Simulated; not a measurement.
# What PBE and CCSD(T) cost for BSiH3OF

BSiH3OF has 7 atoms, and is taken here with a charge of +1 and with spin multiplicity 1. A run at the CCSD(T)/def2-TZVPP level (177 basis functions) needed 27 s, on 2 threads of an Arm Neoverse V2. Every run below took under a minute.

Neighbour distances include: Si–F 1.56 Å, Si–O 1.77 Å, B–O 1.22 Å, Si–H 1.46 Å. Single points, computed with an electronic-structure code. Settings: def2-TZVPP (177 functions). Hardware for each run: 2 threads of an Arm Neoverse V2.

| Method | Energy (hartree) | Correlation energy (hartree) | HOMO–LUMO gap (eV) | Wall time | Notes |
| --- | --- | --- | --- | --- | --- |
| PBE-D4 | −490.76818 | – | – | 1.3 s |  |
| r²SCAN-D4 | −491.01786 | – | – | 2.8 s |  |
| B3LYP-D4 | −491.17681 | – | – | 2.2 s |  |
| PBE0-D4 | −490.80338 | – | 8.26 | 1.7 s |  |
| ωB97M-V | −491.06542 | – | – | 6.0 s |  |
| CCSD(T) | −490.35387 | −0.70949 | – | 27 s | 8 frozen orbitals |

With matching settings and hardware, r²SCAN-D4 took about 2.2 times as long as PBE-D4, ωB97M-V about 4.6 times and CCSD(T) about 21 times.

The CCSD(T) run was launched with `dft run in.yaml --threads 2 --pin off --events-out ev --progress --plain --max-ram 4352MiB`.

Each time is the wall time of a single run on a host shared with other jobs, which makes it rough. The times of the program are those of a development build of December 2026. Unless noted, its times include a search for a lower state from other starts. The results hold for the settings shown, and need not be converged.
